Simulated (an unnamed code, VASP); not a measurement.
How long does r²SCAN take for CeIr2Si2?

The system is a crystal of composition CeIr2Si2. A run at the r²SCAN level (5 atoms, 5×5×4 shifted k mesh) finished in 6.3 min in VASP, with 1 MPI rank on an AMD EPYC 9R45 (Zen 5).

Cell: 5 atoms, space group I4/mmm, edges of 4.140, 4.140 and 5.924 Å, angles of 69.5°, 69.5° and 90°, 17.66 Å³ per atom. Single point with forces and stress, computed with the unnamed code. Settings: plane waves to 420 eV with PAW; a 5×5×5 k mesh; no spin polarisation; PBE. Result: no gap, pressure −5.2 GPa, largest force 0.027 eV/Å.

Another cell: 5 atoms, space group I4/mmm, edges of 4.156, 4.156 and 5.877 Å, angles of 69.3°, 69.3° and 90°, 17.58 Å³ per atom. Single point with forces and stress, computed with VASP 6.6.1. Settings: plane waves to 520 eV with PAW (Ce, Ir, Si); a 5×5×4 shifted k mesh; no spin polarisation; symmetry off. r²SCAN took 6.3 min with 1 MPI rank on an AMD EPYC 9R45 (Zen 5). Result: no gap, pressure −6.8 GPa, largest force 0.027 eV/Å.

The time of r²SCAN includes a first step with PBE, which took 76 s.

Each step of the r²SCAN run was launched with:
    mpirun -np 1 vasp_std > vasp.out

Times are wall-clock times, each measured once on a shared host, where other jobs can slow it. The results hold for the settings shown, and need not be converged.
